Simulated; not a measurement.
# What PBE and r²SCAN cost for VMnAs

The system is a crystal of composition VMnAs. A run at the r²SCAN level (6 atoms, 8×8×5 k mesh) took 15 s, on 2 threads of an Intel Xeon Platinum 8375C (Ice Lake).

Cell: 6 atoms, space group P4/nmm, edges of 3.722, 3.722 and 6.483 Å, angles of 90°, 14.97 Å³ per atom. Single points with forces and stress, run with an electronic-structure code.

| Method | Basis | k mesh | Gap (eV) | Pressure (GPa) | Largest force (eV/Å) | Net moment (μB) | Wall time | Hardware | Notes |
| --- | --- | --- | --- | --- | --- | --- | --- | --- | --- |
| PBE | PAW, 420 eV | 6×6×4 | none | −3.1 | 0.588 | 6.69 | 44 s | 1 thread, Arm Neoverse V2 | spin-polarised; also populations |
| PBEsol | PAW, 420 eV | 6×6×4 | none | −9.1 | 0.602 | 6.70 | 46 s | 1 thread, Arm Neoverse V2 | spin-polarised; also populations |
| r²SCAN | PAW (an earlier set), 500 eV | 8×8×5 | none | −19.1 | 1.556 | – | 15 s | 2 threads, Intel Xeon Platinum 8375C (Ice Lake) | no spin polarisation |

No ratio to PBE is drawn for r²SCAN, since the runs differ in hardware and settings. The forces show that the atoms are well away from equilibrium.

The r²SCAN run was launched with `dft run input.yaml --threads 2 --pin off --max-ram 5632MiB --backend cpu --events-out ev --progress --plain --runs-dir out`.

Each time is the wall time of a single run on a host shared with other jobs, which makes it rough. The times of the program are those of a development build of December 2026. Results belong to these settings; their convergence is not shown here.
